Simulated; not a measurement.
# The cost of calculations on Zr3AlN4

The system is a crystal of composition Zr3AlN4. A run at the r²SCAN level (8 atoms, 10×10×4 k mesh) needed 13 s, on 1 thread of an Intel Xeon 6975P-C (Granite Rapids). Every run below took under a minute.

Cell: 8 atoms, space group P4/mmm, edges of 3.199, 3.199 and 8.947 Å, angles of 90°, 11.45 Å³ per atom. Single points with forces and stress, run with an electronic-structure code. Settings: no spin polarisation. Hardware for each run: 1 thread of an Intel Xeon 6975P-C (Granite Rapids).
- PBE (plane waves to 420 eV with PAW; 6×6×4 mesh): 3.1 s; no gap, pressure −0.1 GPa, largest force 0.023 eV/Å
- r²SCAN (plane waves to 500 eV with PAW; 10×10×4 mesh): 13 s; no gap, pressure −2.3 GPa, largest force 0.186 eV/Å

No ratio is drawn from the two times, since the runs differ in settings.

The r²SCAN run was launched with `dft run input.yaml --threads 1 --pin off --max-ram 2560MiB --backend cpu --events-out ev --progress --plain --runs-dir out`.

Times are wall-clock times, each measured once on a host shared with other jobs, which makes it rough. The program was a development build of December 2026, and later builds may differ in speed. Results belong to these settings; their convergence is not shown here.
